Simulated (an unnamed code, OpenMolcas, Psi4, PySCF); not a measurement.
CH5Si: results and run times by method

CH5Si has 7 atoms, and is taken here with a charge of +1 and with spin multiplicity 1. A run at the CCSD(T)/aug-cc-pVDZ level (95 basis functions) took 15 s in the unnamed code, on 1 thread of an AMD EPYC 7R43 (Zen 3).

Neighbour distances: Si–C 1.87 Å, Si–H 1.49 Å, C–H 1.09 Å. Single points, computed with the unnamed code.

Method    Basis                       Energy (hartree)  Correlation energy (hartree)  HOMO–LUMO gap (eV)  Wall time  Hardware                         Notes
PBE       aug-cc-pVDZ (95 functions)  −330.03618        –                             3.29                7.2 s      1 thread, AMD EPYC 7R43 (Zen 3)
revPBE    aug-cc-pVDZ (95 functions)  −330.18301        –                             3.33                8.4 s      1 thread, AMD EPYC 7R43 (Zen 3)
r²SCAN    aug-cc-pVDZ (95 functions)  −330.19292        –                             3.81                10 s       1 thread, AMD EPYC 7R43 (Zen 3)
HF        aug-cc-pVDZ (95 functions)  −329.38693        –                             11.94               5.4 s      1 thread, AMD EPYC 7R43 (Zen 3)
B3LYP     aug-cc-pVDZ (95 functions)  −330.27598        –                             4.99                7.8 s      1 thread, AMD EPYC 7R43 (Zen 3)
HSE06     aug-cc-pVDZ (95 functions)  −330.06614        –                             4.70                6.9 s      1 thread, AMD EPYC 7R43 (Zen 3)
ωB97M-V   aug-cc-pVDZ (95 functions)  −330.19405        –                             9.73                39 s       1 thread, AMD EPYC 7R43 (Zen 3)
B2PLYP    aug-cc-pVDZ (95 functions)  −330.07492        –                             –                   10 s       1 thread, AMD EPYC 7R43 (Zen 3)  6 frozen orbitals
MP2       aug-cc-pVDZ (95 functions)  −329.62507        −0.23815                      –                   5.7 s      1 thread, AMD EPYC 7R43 (Zen 3)  6 frozen orbitals
RPA@PBE   aug-cc-pVDZ (95 functions)  −329.81775        −0.45198                      –                   11 s       1 thread, AMD EPYC 7R43 (Zen 3)  6 frozen orbitals
CCSD(T)   aug-cc-pVDZ (95 functions)  −329.67085        −0.28393                      –                   15 s       1 thread, AMD EPYC 7R43 (Zen 3)  6 frozen orbitals
CCSDT     STO-3G (19 functions)       −325.79336        −0.13040                      –                   0.30 s     1 thread, Arm Neoverse V1        6 frozen orbitals
CCSDT(Q)  STO-3G (19 functions)       −325.79347        −0.13051                      –                   0.34 s     1 thread, Arm Neoverse V1        6 frozen orbitals
CCSDTQ    STO-3G (19 functions)       −325.79349        −0.13052                      –                   4.2 s      1 thread, Arm Neoverse V1        6 frozen orbitals
full CI   STO-3G (19 functions)       −325.79349        –                             –                   15 s       1 thread, Arm Neoverse V1        6 frozen orbitals

With matching settings and hardware, B2PLYP/aug-cc-pVDZ took about 1.4 times as long as PBE/aug-cc-pVDZ, MP2/aug-cc-pVDZ about 0.79 times and RPA@PBE/aug-cc-pVDZ about 1.5 times. A ratio under one can come from fewer iterations or a quieter host. No ratio to PBE/aug-cc-pVDZ is drawn for some of the others, since the runs differ in hardware or settings. MP2/aug-cc-pVDZ gives 84 % of the correlation energy of CCSD(T)/aug-cc-pVDZ.

The geometry is the same as above. Single points, computed with Psi4 1.11. Settings: aug-cc-pVDZ (95 functions).

Method  Energy (hartree)  Correlation energy (hartree)  HOMO–LUMO gap (eV)  Notes
PBE     −330.03618        –                             3.29
r²SCAN  −330.19289        –                             3.81                also forces
HF      −329.38693        –                             11.94               also forces
B3LYP   −330.27598        –                             4.99                also forces
B2PLYP  −330.07489        –                             –                   6 frozen orbitals; density fitting for correlation
MP2     −329.62507        −0.23815                      –                   6 frozen orbitals
MP3     −329.65693        −0.27000                      –                   6 frozen orbitals
CCSD    −329.66302        −0.27610                      –                   6 frozen orbitals

MP2 gives 86 % of the correlation energy of CCSD.

The geometry is the same as above. Single points, computed with PySCF 2.14.0. Settings: aug-cc-pVDZ (95 functions).

Method   Energy (hartree)  Correlation energy (hartree)  HOMO–LUMO gap (eV)  Notes
PBE      −330.03618        –                             3.29
r²SCAN   −330.19291        –                             3.81
B3LYP    −330.27598        –                             4.99
B2PLYP   −330.07492        –                             –                   6 frozen orbitals
CCSD(T)  −329.67085        −0.28393                      –                   6 frozen orbitals

The geometry is the same as above. Single points, run with OpenMolcas 26.06. Settings: aug-cc-pVDZ (95 functions). Hardware for each run: 1 thread of an Intel Xeon Platinum 8259CL (Cascade Lake).

Method   Energy (hartree)  Correlation energy (hartree)  HOMO–LUMO gap (eV)  Notes
PBE      −330.03618        –                             3.29
r²SCAN   −330.19293        –                             3.81
HF       −329.38693        –                             11.94
PBE0     −330.07544        –                             5.49
B2PLYP   −330.07492        –                             –                   6 frozen orbitals
MP2      −329.62507        −0.23815                      –                   6 frozen orbitals
CCSD(T)  −329.67085        −0.28393                      –                   6 frozen orbitals

MP2 gives 84 % of the correlation energy of CCSD(T).

The CCSD(T)/aug-cc-pVDZ (unnamed code) run was launched with:
    dft run molecule.yaml --threads 1 --pin off --max-ram 3480MiB --events-out events.jsonl --progress --plain --runs-dir runs

Each time is the wall time of a single run on a shared host, where other jobs can slow it. The unnamed code was a development build of December 2026, and later builds may differ in speed. Unless noted, its times include a search for a lower state from other starts. Results belong to these settings; their convergence is not shown here.
